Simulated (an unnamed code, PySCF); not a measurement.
How long does PBE0 take for C5H9FS?

C5H9FS (SMILES CSC=CC(C)F) has 16 atoms, and is taken here as neutral and with spin multiplicity 1. An NMR calculation at the PBE0/pcSseg-1 level (171 basis functions) needed 30 s in PySCF, on 1 thread of an Intel Xeon Platinum 8488C (Sapphire Rapids).

Neighbour distances: C–S 1.75 to 1.82 Å, C–F 1.39 Å, C–C 1.33 to 1.53 Å, C–H 1.08 to 1.10 Å. Single points, computed with the unnamed code. Each one ran with 4 threads of an Arm Neoverse V1.

Method     Basis                     Energy (hartree)  Notes
r²SCAN-D4  def2-SVP (147 functions)  −693.42150        no search from other starts
HF         STO-3G (48 functions)     −683.45292

Another geometry was used too. Neighbour distances: C–S 1.76 to 1.82 Å, C–F 1.39 Å, C–C 1.33 to 1.53 Å, C–H 1.08 to 1.10 Å. NMR calculation with field gradients and fields on a grid, run with PySCF 2.14.0 (with in-house routines). Settings: pcSseg-1 (171 functions); density fitting. PBE0 took 30 s on 1 thread of an Intel Xeon Platinum 8488C (Sapphire Rapids). Result: mean C shielding 105.4 ppm, mean H shielding 28.58 ppm, HOMO–LUMO gap 6.35 eV.

The r²SCAN-D4/def2-SVP run was launched with:
    dft run input.yaml --threads 4 --pin off --max-ram 7830MiB --events-out events.jsonl --progress --plain --runs-dir runs

Times are wall-clock times, each measured once on a shared host, where other jobs can slow it. Results belong to these settings; their convergence is not shown here.
